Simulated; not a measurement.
Timings for La4Sc2O9: PBE, HSE06 and more

The system is a crystal of composition La4Sc2O9. A run at the HSE06 level (15 atoms, 4×4×2 k mesh) needed 2.1 min, on one NVIDIA H100 GPU and 2 threads of an AMD EPYC 7R13 (Zen 3). Every run below took under five minutes.

Cell: 15 atoms, space group Cm, edges of 7.204, 7.204 and 9.297 Å, angles of 108.2°, 108.2° and 30.3°, 15.36 Å³ per atom. Single points with forces, stress and bands on a path, computed with an electronic-structure code. Settings: no spin polarisation. Hardware for each run: one NVIDIA H100 GPU and 2 threads of an AMD EPYC 7R13 (Zen 3).

Method  Basis        k mesh  Gap (eV)  Pressure (GPa)  Largest force (eV/Å)  Wall time
PBE     PAW, 420 eV  8×8×4   3.61      1.6             0.109                 21 s
r²SCAN  PAW, 500 eV  8×8×4   4.05      0.0             0.004                 13 s
HSE06   PAW, 420 eV  4×4×2   5.18      −1.0            0.174                 2.1 min
PBE0    PAW, 420 eV  4×4×2   5.93      −1.0            0.161                 1.9 min

No ratio to PBE is drawn for r²SCAN, HSE06 or PBE0, since the runs differ in settings.

Starting cell: 15 atoms, space group Cm, edges of 7.242, 7.242 and 9.372 Å, angles of 108.7°, 108.7° and 30.3°, 15.60 Å³ per atom. Relaxation of cell and atoms, run with an electronic-structure code. Further output: fields on a grid. Settings: plane waves to 500 eV with PAW; a 6×6×4 k mesh; no spin polarisation. r²SCAN took 46 s on one NVIDIA H100 GPU and 2 threads of an AMD EPYC 7R13 (Zen 3). Result: relaxed volume 15.36 Å³/atom, gap 4.05 eV.

Times are wall-clock times, each measured once on a shared host, where other jobs can slow it. Other jobs may have used the GPU too. The program was a development build of December 2026, and later builds may differ in speed. Gaps are read on the k mesh, which can miss the band edges. The results hold for the settings shown, and need not be converged.
